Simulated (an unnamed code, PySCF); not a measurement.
# C5H9BO2 at 4 levels of theory: results, times and hardware

C5H9BO2 (SMILES C=CC(=C)CB(O)O) has 17 atoms, and is taken here as neutral and with spin multiplicity 1. A run at the CCSD(T)/def2-SVP level (157 basis functions) finished in 71 s in the unnamed code, on 2 threads of an Intel Xeon at 2.7 GHz.

Neighbour distances include: B–O 1.37 Å, C–C 1.34 to 1.51 Å, B–C 1.59 Å, O–H 0.96 to 0.97 Å. Single points, computed with the unnamed code. Hardware for each run: 2 threads of an Intel Xeon at 2.7 GHz.

| Method | Basis | Energy (hartree) | Correlation energy (hartree) | Wall time | Notes |
| --- | --- | --- | --- | --- | --- |
| MP2 | def2-TZVPP (374 functions) | −370.61185 | −1.39127 | 24 s | 8 frozen orbitals |
| CCSD(T) | def2-SVP (157 functions) | −370.02647 | −1.23030 | 71 s | 8 frozen orbitals |

No cost ratio is given, since the runs differ in settings.

Another geometry was used too. Neighbour distances include: B–O 1.35 to 1.36 Å, C–C 1.33 to 1.50 Å, B–C 1.61 Å, O–H 0.96 Å. NMR calculation with field gradients, computed with PySCF 2.14.0 (with in-house routines). Settings: pcSseg-1 (181 functions); density fitting; PBE0. Result: mean C shielding 72.3 ppm, mean H shielding 27.17 ppm, HOMO–LUMO gap 5.99 eV.

Another geometry was used too. Neighbour distances include: B–O 1.35 to 1.36 Å, C–C 1.33 to 1.50 Å, B–C 1.60 Å, O–H 0.96 Å. Single point, computed with the unnamed code. Settings: def2-SVP (157 functions); no search from other starts. r²SCAN-D4 took 2.8 s on 2 threads of an Intel Xeon at 2.7 GHz. Result: energy −370.83490 hartree.

The CCSD(T)/def2-SVP run was launched with `dft run input.yaml --threads 2 --pin off --max-ram 5220MiB --events-out events.jsonl --progress --plain --runs-dir runs`.

Times are wall-clock times, each measured once on a host shared with other jobs, which makes it rough. The unnamed code was a development build of December 2026, and later builds may differ in speed. Unless noted, its times include a search for a lower state from other starts. The results hold for the settings shown, and need not be converged.
